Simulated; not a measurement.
# What PBE and CCSD(T) cost for CH2CuNO

CH2CuNO has 6 atoms, and is taken here with a charge of +1 and with spin multiplicity 2. A run at the CCSD(T)/def2-TZVPP level (185 basis functions) took 10 min, on 4 threads of an Arm Neoverse V2, building on an earlier run.

Neighbour distances: Cu–N 1.80 Å, Cu–C 1.80 Å, C–O 1.14 Å, N–H 1.02 Å. Single points, computed with an electronic-structure code. Settings: unrestricted; no search from other starts; started from an earlier run. Each one ran with 4 threads of an Arm Neoverse V2.
- PBE-D4 (def2-TZVP, 150 functions): 2.0 s; energy −1809.18642 hartree
- r²SCAN-D4 (def2-TZVP, 150 functions): 5.5 s; energy −1809.51669 hartree
- PBE0-D4 (def2-TZVP, 150 functions): 2.7 s; energy −1809.17271 hartree
- CCSD(T) (def2-TZVPP, 185 functions; 12 frozen orbitals): 10 min; energy −1808.17529 hartree, correlation energy −1.05817 hartree

No ratio to PBE-D4/def2-TZVP is drawn for r²SCAN-D4/def2-TZVP, PBE0-D4/def2-TZVP or CCSD(T)/def2-TZVPP, because of different settings or a start from an earlier run.

The CCSD(T)/def2-TZVPP run was launched with `dft run in.yaml --threads 4 --pin off --events-out ev --progress --plain --max-ram 3916MiB`.

Times are wall-clock times, each measured once on a host shared with other jobs, which makes it rough. The program was a development build of December 2026, and later builds may differ in speed. Results belong to these settings; their convergence is not shown here.
